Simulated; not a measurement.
How long does BHLYP take for ZnH2SCl2?

ZnH2SCl2 has 6 atoms, and is taken here as neutral and with spin multiplicity 1. A geometry optimisation at the BHLYP/def2-SVP level (95 basis functions) needed 60 s, on 2 threads of an Arm Neoverse V1. Every run below took under five minutes.

Neighbour distances at the start: Zn–Cl 2.11 to 2.21 Å, S–H 1.34 to 1.38 Å. No bond of normal length joins ZnCl2 and H2S, which come within 2.57 Å. Geometry optimisation, computed with an electronic-structure code. Settings: def2-SVP (95 functions). BHLYP took 60 s on 2 threads of an Arm Neoverse V1. Result: energy −3098.59944 hartree, dipole 4.42 D.

Neighbour distances at the start: Zn–Cl 2.11 to 2.21 Å, S–H 1.36 to 1.39 Å. No bond of normal length joins ZnCl2 and H2S, which come within 2.57 Å. Geometry optimisation, computed with an electronic-structure code. Settings: def2-SVP (95 functions). PBE took 22 s on 2 threads of an Arm Neoverse N1. Result: energy −3097.80000 hartree, dipole 3.82 D.

The BHLYP run was launched with:
    dft run input.yaml --threads 2 --pin off --max-ram 3072MiB --backend cpu --events-out ev --progress --plain --runs-dir out

Times are wall-clock times, each measured once on a shared host, where other jobs can slow it. The times of the program are those of a development build of December 2026. Unless noted, its times include a search for a lower state from other starts. Results belong to these settings; their convergence is not shown here.
